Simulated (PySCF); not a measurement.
CH2P at 4 levels of theory: results, times and hardware

CH2P (SMILES C=[P-]) has 4 atoms, and is taken here with a charge of −1 and with spin multiplicity 1. A run at the CCSD(T)/ma-def2-TZVP level (88 basis functions) took 8.6 s in PySCF, on 1 thread of an Arm Neoverse V2.

Neighbour distances: C–P 1.69 Å, C–H 1.11 Å. Single points, computed with PySCF 2.14.0 (with in-house routines). Settings: ma-def2-TZVP (88 functions). Hardware for each run: 1 thread of an Arm Neoverse V2.

Method       Energy (hartree)  Correlation energy (hartree)  HOMO–LUMO gap (eV)  Wall time  Notes
HF           −379.72894        –                             5.95                0.23 s     density fitting
PBE0-D3(BJ)  −380.46409        –                             2.80                1.3 s      density fitting; also fields on a grid
MP2          −380.04621        −0.31725                      –                   0.80 s     6 frozen orbitals
CCSD(T)      −380.08876        −0.35979                      –                   8.6 s      6 frozen orbitals

No ratio to HF is drawn for PBE0-D3(BJ), MP2 or CCSD(T), since the runs differ in settings. The highest filled level lies above zero in at least one run, where the extra charge is then held only by the finite basis. MP2 gives 88 % of the correlation energy of CCSD(T).

Each time is the wall time of a single run on a shared host, where other jobs can slow it. Results belong to these settings; their convergence is not shown here.
